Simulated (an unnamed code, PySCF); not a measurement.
# The cost of calculations on BH2Br

BH2Br (SMILES [BH2-]Br) has 4 atoms, and is taken here with a charge of −1 and with spin multiplicity 4, which need not be its ground state. A run at the full CI/STO-3G level (25 basis functions) took 2.7 s in the unnamed code, on 1 thread of an Arm Neoverse V1.

Neighbour distances: B–Br 2.08 Å, B–H 1.21 Å. Single points, computed with the unnamed code. Settings: STO-3G (25 functions); unrestricted. Each run used 1 thread of an Arm Neoverse V1.

| Method | Energy (hartree) | Correlation energy (hartree) | Wall time | Notes |
| --- | --- | --- | --- | --- |
| PBE | −2570.74063 | – | 2.5 s |  |
| revPBE | −2570.99345 | – | 2.5 s |  |
| r²SCAN | −2571.30726 | – | 7.5 s |  |
| HF | −2569.66021 | – | 0.44 s |  |
| HSE06 | −2570.96607 | – | 2.8 s |  |
| PBE0 | −2570.96814 | – | 2.2 s |  |
| ωB97M-V | −2571.28674 | – | 28 s |  |
| B2PLYP | −2570.82413 | – | 3.0 s | 10 frozen orbitals |
| MP2 | −2569.68327 | −0.02306 | 0.62 s | 10 frozen orbitals |
| RPA@PBE | −2569.74700 | −0.10553 | 3.9 s | 10 frozen orbitals |
| CCSD(T) | −2569.69772 | −0.03752 | 0.93 s | 10 frozen orbitals |
| CCSDT | −2569.69796 | −0.03776 | 1.9 s | 10 frozen orbitals |
| CCSDT(Q) | −2569.69796 | −0.03776 | 2.5 s | 10 frozen orbitals |
| full CI | −2569.69794 | – | 2.7 s | 10 frozen orbitals |

No ratio to PBE is drawn for the higher levels, because of different settings or searches for a lower state. CCSDT(Q) lies 0.24 millihartree below CCSD(T).

The geometry is the same as above. Single points, computed with PySCF 2.14.0. Settings: STO-3G (25 functions); unrestricted. Hardware for each run: 1 thread of an Arm Neoverse V2.

| Method | Energy (hartree) | Correlation energy (hartree) | Notes |
| --- | --- | --- | --- |
| PBE | −2570.74063 | – |  |
| r²SCAN | −2571.30720 | – |  |
| B3LYP | −2571.21932 | – |  |
| B2PLYP | −2570.82413 | – | 10 frozen orbitals |
| MP2 | −2569.68327 | −0.02306 | 10 frozen orbitals |
| CISD | −2569.69682 | −0.03661 | 10 frozen orbitals |
| CCSD(T) | −2569.69772 | −0.03752 | 10 frozen orbitals |
| CCSDT | −2569.69796 | −0.03776 | 10 frozen orbitals |

The highest filled level lies above zero in at least one run, where the extra charge is then held only by the finite basis. CCSDT lies 0.24 millihartree below CCSD(T).

The full CI run was launched with `dft run run.yaml --threads 1 --pin off --max-ram 2610MiB --events-out events.jsonl --progress --plain --runs-dir runs`.

Times are wall-clock times, each measured once on a host shared with other jobs, which makes it rough. The times of the unnamed code are those of a development build of December 2026. Unless noted, its times include a search for a lower state from other starts. The results hold for the settings shown, and need not be converged.
